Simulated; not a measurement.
# C2Al: results and run times by method

C2Al has 3 atoms, and is taken here with a charge of +1 and with spin multiplicity 1. A run at the CCSDT(Q)/cc-pVTZ level (94 basis functions) took 87 s, on one NVIDIA H100 GPU and 2 threads of an AMD EPYC 7R13 (Zen 3). Every run below took under five minutes.

Neighbour distances: Al–C 1.92 Å. Single points, computed with an electronic-structure code.

| Method | Basis | Energy (hartree) | Correlation energy (hartree) | Wall time | Hardware | Notes |
| --- | --- | --- | --- | --- | --- | --- |
| PBE | cc-pVTZ (94 functions) | −317.72418 | – | 29 s | 1 thread, AMD EPYC 7R13 (Zen 3) | unrestricted |
| r²SCAN | cc-pVTZ (94 functions) | −317.91104 | – | 56 s | 1 thread, AMD EPYC 7R13 (Zen 3) | unrestricted |
| HF | cc-pVTZ (94 functions) | −317.14625 | – | 6.5 s | 1 thread, AMD EPYC 7R13 (Zen 3) | unrestricted |
| B3LYP | cc-pVTZ (94 functions) | −317.97880 | – | 22 s | 1 thread, AMD EPYC 7R13 (Zen 3) | unrestricted |
| PBE0 | cc-pVTZ (94 functions) | −317.75711 | – | 20 s | 1 thread, AMD EPYC 7R13 (Zen 3) | unrestricted |
| ωB97M-V | cc-pVTZ (94 functions) | −317.92291 | – | 47 s | 1 thread, AMD EPYC 7R13 (Zen 3) | unrestricted |
| B2PLYP | cc-pVTZ (94 functions) | −317.78042 | – | 11 s | 1 thread, AMD EPYC 7R13 (Zen 3) | 7 frozen orbitals; unrestricted |
| RPA@PBE | cc-pVTZ (94 functions) | −317.51766 | −0.41995 | 33 s | 1 thread, AMD EPYC 7R13 (Zen 3) | 7 frozen orbitals; unrestricted |
| SC-NEVPT2(8,8) | cc-pVDZ (46 functions) | −317.26279 | – | 9.0 s | 1 thread, AMD EPYC 9R45 (Zen 5) | frozen core |
| CCSD(T) | cc-pVTZ (94 functions) | −317.36815 | −0.22190 | 42 s | 1 × NVIDIA H100 + 2 threads, AMD EPYC 7R13 (Zen 3) | 7 frozen orbitals; unrestricted |
| CCSDT(Q) | cc-pVTZ (94 functions) | −317.37144 | −0.22518 | 87 s | 1 × NVIDIA H100 + 2 threads, AMD EPYC 7R13 (Zen 3) | 7 frozen orbitals; unrestricted |

No ratio to PBE/cc-pVTZ is drawn for the higher levels, because of different hardware or settings or searches for a lower state. ⟨S²⟩ of the unrestricted determinant reaches 2.98, against 0.00 for a pure spin state. CCSDT(Q)/cc-pVTZ lies 3.29 millihartree below CCSD(T)/cc-pVTZ.

The CCSDT(Q)/cc-pVTZ run was launched with `dft run in.yaml --threads 2 --pin off --events-out ev --progress --plain --max-ram 24576MiB --backend cuda --devices 0, --max-vram 18GiB`.

Each time is the wall time of a single run on a shared host, where other jobs can slow it. Other jobs may have used the GPU too. The program was a development build of December 2026, and later builds may differ in speed. Unless noted, its times include a search for a lower state from other starts. The results hold for the settings shown, and need not be converged.
